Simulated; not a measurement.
How long does CCSD(T) take for CH4BrFOSi?

CH4BrFOSi (SMILES OC(Br)[SiH2]F) has 9 atoms, and is taken here as neutral and with spin multiplicity 1. A run at the CCSD(T)/def2-TZVPP level (239 basis functions) finished in 4.8 min, on 4 threads of an Arm Neoverse V1. Every run below took under ten minutes.

Neighbour distances include: C–Br 1.99 Å, Si–F 1.60 Å, Si–C 1.89 Å, C–O 1.38 Å. Single points, computed with an electronic-structure code. Each one ran with 4 threads of an Arm Neoverse V1.

Method     Basis                       Energy (hartree)  Correlation energy (hartree)  HOMO–LUMO gap (eV)  Dipole (D)  Wall time  Notes
BLYP-D4    def2-TZVPP (239 functions)  −3079.38721       –                             5.07                –           2.5 s
revPBE-D4  def2-TZVPP (239 functions)  −3079.05385       –                             5.15                –           2.5 s
B97M-V     def2-TZVPP (239 functions)  −3078.78977       –                             5.76                –           11 s
r²SCAN-D4  def2-TZVPP (239 functions)  −3079.24844       –                             5.65                2.45        6.5 s      also forces
BHLYP-D4   def2-TZVPP (239 functions)  −3079.29195       –                             9.51                –           4.3 s
HSE06-D4   def2-TZVPP (239 functions)  −3078.73885       –                             6.59                –           4.5 s
PBE0-D4    def2-TZVPP (239 functions)  −3078.75091       –                             7.37                –           4.0 s
PBE-QIDH   def2-TZVPP (239 functions)  −3078.32530       –                             –                   –           7.5 s      17 frozen orbitals
MP2        def2-QZVPP (450 functions)  −3077.51755       −1.43878                      –                   –           28 s       17 frozen orbitals
RPA@PBE    def2-TZVPP (239 functions)  −3077.58684       −1.64687                      –                   –           6.5 s      17 frozen orbitals
CCSD(T)    def2-TZVPP (239 functions)  −3077.13130       −1.12132                      –                   –           4.8 min    17 frozen orbitals

With matching settings and hardware, PBE-QIDH/def2-TZVPP took about 3.1 times as long as BLYP-D4/def2-TZVPP, RPA@PBE/def2-TZVPP about 2.6 times and CCSD(T)/def2-TZVPP about 120 times. No ratio to BLYP-D4/def2-TZVPP is drawn for r²SCAN-D4/def2-TZVPP or MP2/def2-QZVPP, since the runs differ in settings.

The CCSD(T)/def2-TZVPP run was launched with:
    dft run in.yaml --threads 4 --pin off --events-out ev --progress --plain --max-ram 10444MiB

Each time is the wall time of a single run on a shared host, where other jobs can slow it. The program was a development build of December 2026, and later builds may differ in speed. Unless noted, its times include a search for a lower state from other starts. The results hold for the settings shown, and need not be converged.
